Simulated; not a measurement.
# Ca2SiS4: results and run times by method

The system is a crystal of composition Ca2SiS4. A run at the r²SCAN level (7 atoms, 4×4×6 k mesh) finished in 77 s, on 1 thread of an Intel Xeon at 2.5 GHz (Skylake/Cascade Lake), building on an earlier run. Every run below took under five minutes.

Cell: 7 atoms, space group P-42m, edges of 6.599, 6.599 and 4.544 Å, angles of 90°, 28.27 Å³ per atom. Single points, computed with an electronic-structure code. Settings: a 4×4×6 k mesh; no spin polarisation. Hardware for each run: 1 thread of an Intel Xeon at 2.5 GHz (Skylake/Cascade Lake).

| Method | Basis | Gap (eV) | Pressure (GPa) | Largest force (eV/Å) | Wall time | Notes |
| --- | --- | --- | --- | --- | --- | --- |
| PBE | PAW, 420 eV | 2.56 | 0.0 | 0.005 | 4.6 min | also forces, stress, bands on a path, DOS, Bader charges and populations |
| r²SCAN | PAW, 500 eV | 2.93 | – | – | 77 s | started from an earlier run; also analysis of states |

No ratio is drawn from the two times, since the runs differ in settings.

The r²SCAN run was launched with `dft run input.yaml --threads 1 --pin off --max-ram 2560MiB --backend cpu --events-out ev --progress --plain --runs-dir out`.

Each time is the wall time of a single run on a shared host, where other jobs can slow it. The program was a development build of December 2026, and later builds may differ in speed. Gaps are read on the k mesh, which can miss the band edges. The results hold for the settings shown, and need not be converged.
